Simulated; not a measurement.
# How long does r²SCAN take for SiPH3Se?

SiPH3Se (SMILES [SiH3][P]#[Se+]) has 6 atoms, and is taken here with a charge of +1 and with spin multiplicity 2. A run at the r²SCAN-D4/def2-SVP level (83 basis functions) finished in 5.4 s, on 1 thread of an Arm Neoverse V1.

Neighbour distances: P–Se 2.04 Å, Si–P 2.46 Å, Si–H 1.46 Å. Single points, run with an electronic-structure code. Settings: unrestricted. Each run used 1 thread of an Arm Neoverse V1.
- r²SCAN-D4 (def2-SVP, 83 functions; no search from other starts): 5.4 s; energy −3033.34093 hartree
- HF (STO-3G, 39 functions): 2.5 s; energy −2997.62563 hartree

No cost ratio is given, since the runs differ in settings. ⟨S²⟩ of the unrestricted determinant reaches 1.43, against 0.75 for a pure spin state.

The r²SCAN-D4/def2-SVP run was launched with `dft run input.yaml --threads 1 --pin off --max-ram 2610MiB --events-out events.jsonl --progress --plain --runs-dir runs`.

Each time is the wall time of a single run on a shared host, where other jobs can slow it. The program was a development build of December 2026, and later builds may differ in speed. Unless noted, its times include a search for a lower state from other starts. The results hold for the settings shown, and need not be converged.
